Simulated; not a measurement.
# How long does CCSD(T) take for CH5AlGaN?

CH5AlGaN has 9 atoms, and is taken here as neutral and with spin multiplicity 1. A run at the CCSD(T)/def2-TZVPP level (222 basis functions) needed 2.6 min, on 2 threads of an Arm Neoverse V1. Every run below took under five minutes.

Neighbour distances include: Ga–N 1.86 Å, Al–N 2.00 Å, Al–C 1.94 Å, C–N 1.28 Å. Single points, computed with an electronic-structure code. Each one ran with 2 threads of an Arm Neoverse V1.

| Method | Basis | Energy (hartree) | Correlation energy (hartree) | HOMO–LUMO gap (eV) | Dipole (D) | Wall time | Notes |
| --- | --- | --- | --- | --- | --- | --- | --- |
| LDA | def2-TZVPP (222 functions) | −2258.22886 | – | 2.85 | – | 1.9 s |  |
| revPBE-D4 | def2-TZVPP (222 functions) | −2262.94769 | – | 2.99 | – | 3.3 s |  |
| B97M-V | def2-TZVPP (222 functions) | −2262.72606 | – | 3.26 | – | 15 s |  |
| r²SCAN-D4 | def2-TZVPP (222 functions) | −2263.05828 | – | 3.39 | 3.16 | 8.0 s | also forces |
| HSE06-D4 | def2-TZVPP (222 functions) | −2262.65747 | – | 4.06 | – | 5.5 s |  |
| PBE0-D4 | def2-TZVPP (222 functions) | −2262.66982 | – | 4.82 | – | 5.5 s |  |
| r²SCAN0-D4 | def2-TZVPP (222 functions) | −2263.01297 | – | 5.12 | – | 8.5 s |  |
| PBE-QIDH | def2-TZVPP (222 functions) | −2262.22358 | – | – | – | 9.0 s | 16 frozen orbitals |
| MP2 | def2-QZVPP (423 functions) | −2261.40249 | −0.94581 | – | – | 33 s | 16 frozen orbitals |
| RPA@PBE | def2-TZVPP (222 functions) | −2261.45240 | −1.11926 | – | – | 11 s | 16 frozen orbitals |
| CCSD(T) | def2-TZVPP (222 functions) | −2261.13191 | −0.72777 | – | – | 2.6 min | 16 frozen orbitals |

At the same numerical settings on the same kind of machine, PBE-QIDH/def2-TZVPP took about 4.6 times as long as LDA/def2-TZVPP, RPA@PBE/def2-TZVPP about 5.4 times and CCSD(T)/def2-TZVPP about 79 times. No ratio to LDA/def2-TZVPP is drawn for r²SCAN-D4/def2-TZVPP or MP2/def2-QZVPP, since the runs differ in settings.

The CCSD(T)/def2-TZVPP run was launched with `dft run in.yaml --threads 2 --pin off --events-out ev --progress --plain --max-ram 4352MiB`.

Times are wall-clock times, each measured once on a host shared with other jobs, which makes it rough. The times of the program are those of a development build of December 2026. Unless noted, its times include a search for a lower state from other starts. Results belong to these settings; their convergence is not shown here.
